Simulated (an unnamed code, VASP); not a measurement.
# Mn2RhPt: results and run times by method

The system is a crystal of composition Mn2RhPt. A relaxation of cell and atoms at the r²SCAN level (4 atoms, 14×14×14 k mesh) needed 32 s in the unnamed code, on 4 threads of an AMD EPYC 9R45 (Zen 5).

Starting cell: 4 atoms, space group Fm-3m, edges of 4.343 Å, angles of 60°, 14.48 Å³ per atom. Relaxation of cell and atoms, run with the unnamed code. Further output: populations. Settings: plane waves to 500 eV with PAW; a 14×14×14 k mesh; spin-polarised. r²SCAN took 32 s on 4 threads of an AMD EPYC 9R45 (Zen 5). Result: relaxed volume 14.44 Å³/atom, no gap, net moment 9.11 μB.

The cell is the same as at the start above. Single point with populations, run with VASP 6.6.1. Settings: plane waves to 500 eV with PAW (Mn_pv, Pt, Rh_pv); a 6×6×6 k mesh; spin-polarised; PBE. Result: no gap, pressure 1.8 GPa, net moment 8.97 μB.

The r²SCAN run was launched with `dft run input.yaml --threads 4 --pin off --max-ram 8192MiB --backend cpu --events-out ev --progress --plain --runs-dir out`.

Times are wall-clock times, each measured once on a host shared with other jobs, which makes it rough. The times of the unnamed code are those of a development build of December 2026. With spin, its times can include a search for a lower state. Some runs may not have reached the lowest state. Results belong to these settings; their convergence is not shown here.
